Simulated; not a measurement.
# What PBE and r²SCAN cost for Cs2SnH6O12

The system is a periodic cell of composition Cs2SnH6O12. A run at the r²SCAN level (21 atoms, 5×5×6 k mesh) finished in 80 s, on 1 thread of an Arm Neoverse V2. Every run below took under five minutes.

Cell: 21 atoms, space group P-3, edges of 7.558, 7.557 and 5.105 Å, angles of 90°, 90° and 120°, 12.02 Å³ per atom. Single points with forces, stress, populations and field gradients, computed with an electronic-structure code. Settings: a 5×5×6 k mesh; no spin polarisation. Hardware for each run: 1 thread of an Arm Neoverse V2.
- PBE (plane waves to 420 eV with PAW; also fields on a grid): 48 s; gap 2.68 eV, pressure 2.1 GPa, largest force 0.011 eV/Å
- r²SCAN (plane waves to 500 eV with PAW): 80 s; gap 3.21 eV, pressure −1.7 GPa, largest force 0.436 eV/Å

No ratio is drawn from the two times, since the runs differ in settings.

The r²SCAN run was launched with `dft run input.yaml --threads 1 --pin off --max-ram 3072MiB --backend cpu --events-out ev --progress --plain --runs-dir out`.

Times are wall-clock times, each measured once on a host shared with other jobs, which makes it rough. The times of the program are those of a development build of December 2026. Gaps are read on the k mesh, which can miss the band edges. Results belong to these settings; their convergence is not shown here.
